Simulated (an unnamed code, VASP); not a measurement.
# Cu2SiSe3: results and run times by method

The system is a crystal of composition Cu2SiSe3. A relaxation of cell and atoms at the r²SCAN+rVV10 level (6 atoms, 6×6×6 k mesh) needed 8.1 min in the unnamed code, on 2 threads of an Arm Neoverse V1.

Starting cell: 6 atoms, space group Cmmm, edges of 5.843, 5.843 and 4.310 Å, angles of 90°, 90° and 127.6°, 19.44 Å³ per atom. Relaxation of cell and atoms, computed with the unnamed code. Settings: plane waves to 500 eV with PAW; a 6×6×6 k mesh; no spin polarisation. r²SCAN+rVV10 took 8.1 min on 2 threads of an Arm Neoverse V1. Result: relaxed volume 19.94 Å³/atom, no gap.

Starting cell: 6 atoms, space group Cmmm, edges of 7.038, 7.038 and 4.076 Å, angles of 90°, 90° and 142.1°, 20.66 Å³ per atom. Relaxation of cell and atoms, computed with VASP 6.6.1. Settings: plane waves to 600 eV with PAW (Cu, Se, Si); a 6×6×6 k mesh; no spin polarisation; PBEsol. Result: relaxed volume 18.17 Å³/atom, no gap.

The r²SCAN+rVV10 run was launched with `dft run input.yaml --threads 2 --pin off --max-ram 2211MiB --backend cpu --events-out ev --progress --plain --runs-dir out`.

Each time is the wall time of a single run on a host shared with other jobs, which makes it rough. The times of the unnamed code are those of a development build of December 2026. The results hold for the settings shown, and need not be converged.
